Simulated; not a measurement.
# Timings for Pb4O3: PBE, CCSD(T) and more

Pb4O3 has 7 atoms, and is taken here as neutral and with spin multiplicity 1. A run at the CCSD(T)/def2-SVP level (146 basis functions) finished in 35 s, on 4 threads of an Intel Xeon 6975P-C (Granite Rapids), building on an earlier run. Every run below took under a minute.

Neighbour distances: Pb–Pb 3.00 to 3.36 Å, Pb–O 2.13 to 2.36 Å. Single points, computed with an electronic-structure code. Settings: no search from other starts; core potential; started from an earlier run. Each one ran with 4 threads of an Intel Xeon 6975P-C (Granite Rapids).

| Method | Basis | Energy (hartree) | Correlation energy (hartree) | HOMO–LUMO gap (eV) | Dipole (D) | Wall time | Notes |
| --- | --- | --- | --- | --- | --- | --- | --- |
| PBE-D4 | def2-TZVP (293 functions) | −997.39876 | – | 1.14 | 0.92 | 3.5 s | also forces |
| r²SCAN-D4 | def2-TZVP (293 functions) | −997.72734 | – | 1.25 | – | 4.8 s |  |
| CAM-B3LYP-D4 | def2-TZVP (293 functions) | −997.25428 | – | 3.80 | – | 7.5 s |  |
| PBE0-D4 | def2-TZVP (293 functions) | −997.21758 | – | 2.21 | – | 8.0 s |  |
| B2PLYP | def2-TZVP (293 functions) | −996.43230 | – | – | – | 11 s | 19 frozen orbitals |
| CCSD(T) | def2-SVP (146 functions) | −992.84707 | −1.04395 | – | – | 35 s | 19 frozen orbitals |

No ratio to PBE-D4/def2-TZVP is drawn for the higher levels, since the runs differ in settings.

The CCSD(T)/def2-SVP run was launched with `dft run in.yaml --threads 4 --pin off --events-out ev --progress --plain --max-ram 4787MiB`.

Each time is the wall time of a single run on a shared host, where other jobs can slow it. The program was a development build of December 2026, and later builds may differ in speed. The results hold for the settings shown, and need not be converged.
